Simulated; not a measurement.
# Timings for Si3PH3: r²SCAN and PBE0

Si3PH3 (SMILES [Si]1#P2[SiH2][SiH]12) has 7 atoms, and is taken here as neutral and with spin multiplicity 3, which need not be its ground state. A run at the PBE0/def2-TZVPD level (199 basis functions) needed 41 s, on 1 thread of an Arm Neoverse V2. Every run below took under a minute.

Neighbour distances: Si–P 2.21 to 2.54 Å, Si–Si 2.28 to 2.35 Å, Si–H 1.49 to 1.50 Å. Single point, run with an electronic-structure code. Settings: def2-TZVPD (199 functions); unrestricted. PBE0 took 41 s on 1 thread of an Arm Neoverse V2. Result: energy −1211.07569 hartree.

Another geometry was used too. Neighbour distances: Si–P 2.16 to 2.61 Å, Si–Si 2.30 to 2.36 Å, Si–H 1.46 to 1.49 Å. Single point, computed with an electronic-structure code. Settings: def2-SVP (87 functions); unrestricted; no search from other starts. r²SCAN-D4 took 9.0 s on 1 thread of an Arm Neoverse V2. Result: energy −1211.03386 hartree.

The PBE0/def2-TZVPD run was launched with `dft run input.yaml --threads 1 --pin off --max-ram 2610MiB --events-out events.jsonl --progress --plain --runs-dir runs`.

Times are wall-clock times, each measured once on a host shared with other jobs, which makes it rough. The times of the program are those of a development build of December 2026. Unless noted, its times include a search for a lower state from other starts. The results hold for the settings shown, and need not be converged.
